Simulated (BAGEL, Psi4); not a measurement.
# The cost of calculations on C2H2NO

C2H2NO (SMILES C=N[C]=O) has 6 atoms, and is taken here as neutral and with spin multiplicity 4, which need not be its ground state. A run at the BHLYP/def2-SVPD level (99 basis functions) needed 26 s in Psi4, on 1 thread of an AMD EPYC 9R45 (Zen 5). Every run below took under a minute.

Neighbour distances: C–O 1.17 Å, C–N 1.20 to 1.32 Å, C–H 1.07 to 1.08 Å. Single point, computed with Psi4 1.11. Settings: def2-SVPD (99 functions); unrestricted. BHLYP took 26 s on 1 thread of an AMD EPYC 9R45 (Zen 5). Result: energy −206.84676 hartree, dipole 3.09 D.

The geometry is the same as above. Single point, computed with BAGEL 1.2.2. Settings: def2-SVPD (99 functions); restricted open-shell; density fitting with qzvpp-jkfit. HF took 2.7 s on 1 thread of an Arm Neoverse V2. Result: energy −205.79178 hartree, dipole 3.85 D.

The BHLYP run was launched with `psi4 --qcschema input.json -n 1 --memory 1600MB`.

Times are wall-clock times, each measured once on a shared host, where other jobs can slow it. The results hold for the settings shown, and need not be converged.
